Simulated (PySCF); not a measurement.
# How long does PBE0 take for C7H12O?

C7H12O (SMILES CC(C=O)C1CCC1) has 20 atoms, and is taken here as neutral and with spin multiplicity 1. An NMR calculation at the PBE0/pcSseg-1 level (196 basis functions) finished in 55 s in PySCF, on 1 thread of an Arm Neoverse V2.

Neighbour distances: C–O 1.20 Å, C–C 1.50 to 1.54 Å, C–H 1.09 to 1.11 Å. NMR calculations, run with PySCF 2.14.0 (with in-house routines). Settings: density fitting. Each run used 1 thread of an Arm Neoverse V2.
- KT3 (pcSseg-0, 96 functions): 9.8 s; mean C shielding 135.2 ppm, mean H shielding 30.81 ppm, HOMO–LUMO gap 4.06 eV
- PBE0 (pcSseg-1, 196 functions): 55 s; mean C shielding 131.7 ppm, mean H shielding 29.34 ppm, HOMO–LUMO gap 6.61 eV
- ωB97X (pcSseg-1, 196 functions; also field gradients): 66 s; mean C shielding 135.2 ppm, mean H shielding 29.50 ppm, HOMO–LUMO gap 11.40 eV

No ratio to KT3/pcSseg-0 is drawn for PBE0/pcSseg-1 or ωB97X/pcSseg-1, since the runs differ in settings.

Times are wall-clock times, each measured once on a shared host, where other jobs can slow it. The results hold for the settings shown, and need not be converged.
